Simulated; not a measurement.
# CH6AlGaOSe: results and run times by method

CH6AlGaOSe has 11 atoms, and is taken here as neutral and with spin multiplicity 1. A run at the CCSD(T)/def2-TZVPP level (284 basis functions) finished in 10 s, on one NVIDIA H100 GPU and 2 threads of an AMD EPYC 7R13 (Zen 3). Every run below took under a minute.

Neighbour distances include: Ga–Se 2.45 Å, Al–Se 2.25 Å, Ga–Al 2.93 Å, Ga–O 2.10 Å. Single points, run with an electronic-structure code. Each run used one NVIDIA H100 GPU and 2 threads of an AMD EPYC 7R13 (Zen 3).

| Method | Basis | Energy (hartree) | Correlation energy (hartree) | HOMO–LUMO gap (eV) | Dipole (D) | Wall time | Notes |
| --- | --- | --- | --- | --- | --- | --- | --- |
| LDA | def2-TZVPP (284 functions) | −4677.55656 | – | 4.10 | – | 9.5 s |  |
| revPBE-D4 | def2-TZVPP (284 functions) | −4685.57881 | – | 4.23 | – | 7.5 s |  |
| B97M-V | def2-TZVPP (284 functions) | −4685.10946 | – | 4.66 | – | 8.5 s |  |
| r²SCAN-D4 | def2-TZVPP (284 functions) | −4685.88888 | – | 4.89 | 4.58 | 8.0 s | also forces |
| HSE06-D4 | def2-TZVPP (284 functions) | −4685.20802 | – | 5.27 | – | 6.5 s |  |
| PBE0-D4 | def2-TZVPP (284 functions) | −4685.21820 | – | 6.03 | – | 7.0 s |  |
| ωB97X-V | def2-TZVPP (284 functions) | −4685.51761 | – | 10.06 | – | 6.0 s |  |
| B2PLYP | def2-TZVPP (284 functions) | −4685.04451 | – | – | – | 6.0 s | 25 frozen orbitals |
| MP2 | def2-QZVPP (542 functions) | −4683.14266 | −1.58776 | – | – | 9.0 s | 25 frozen orbitals |
| RPA@PBE | def2-TZVPP (284 functions) | −4682.95374 | −1.58243 | – | – | 12 s | 25 frozen orbitals |
| CCSD(T) | def2-TZVPP (284 functions) | −4682.52071 | −1.06560 | – | – | 10 s | 25 frozen orbitals |

No ratio to LDA/def2-TZVPP is drawn for the higher levels, because of different settings or a GPU on a shared host. A busy host probably lengthened several of these runs.

The CCSD(T)/def2-TZVPP run was launched with `dft run in.yaml --threads 2 --pin off --events-out ev --progress --plain --max-ram 32768MiB --backend cuda --devices 0, --max-vram 18GiB`.

Times are wall-clock times, each measured once on a shared host, where other jobs can slow it. Other jobs may have used the GPU too. The times of the program are those of a development build of December 2026. Unless noted, its times include a search for a lower state from other starts. Results belong to these settings; their convergence is not shown here.
